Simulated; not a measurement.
# Timings for C4H9BN2: r²SCAN, CCSD(T) and more

C4H9BN2 (SMILES B1NCC2(CC2)N1) has 16 atoms, and is taken here as neutral and with spin multiplicity 1. A run at the CCSD(T)/def2-SVP level (143 basis functions) took 28 s, on 4 threads of an Arm Neoverse V1. Every run below took under a minute.

Neighbour distances include: C–N 1.43 to 1.45 Å, C–C 1.50 to 1.54 Å, B–N 1.41 Å, N–H 1.01 Å. Single points, run with an electronic-structure code. Hardware for each run: 4 threads of an Arm Neoverse V1.
- MP2 (def2-TZVPP, 343 functions; 7 frozen orbitals): 9.3 s; energy −291.61259 hartree, correlation energy −1.17777 hartree
- CCSD(T) (def2-SVP, 143 functions; 7 frozen orbitals): 28 s; energy −291.17579 hartree, correlation energy −1.05878 hartree

No ratio is drawn from the two times, since the runs differ in settings.

Another geometry was used too. Neighbour distances include: C–N 1.43 to 1.45 Å, C–C 1.50 to 1.53 Å, B–N 1.40 to 1.41 Å, N–H 1.00 Å. Single point, run with an electronic-structure code. Settings: def2-SVP (143 functions); no search from other starts. r²SCAN-D4 took 1.9 s on 4 threads of an Arm Neoverse V1. Result: energy −291.84375 hartree.

The CCSD(T)/def2-SVP run was launched with `dft run input.yaml --threads 4 --pin off --max-ram 7830MiB --events-out events.jsonl --progress --plain --runs-dir runs`.

Each time is the wall time of a single run on a shared host, where other jobs can slow it. The program was a development build of December 2026, and later builds may differ in speed. Unless noted, its times include a search for a lower state from other starts. Results belong to these settings; their convergence is not shown here.
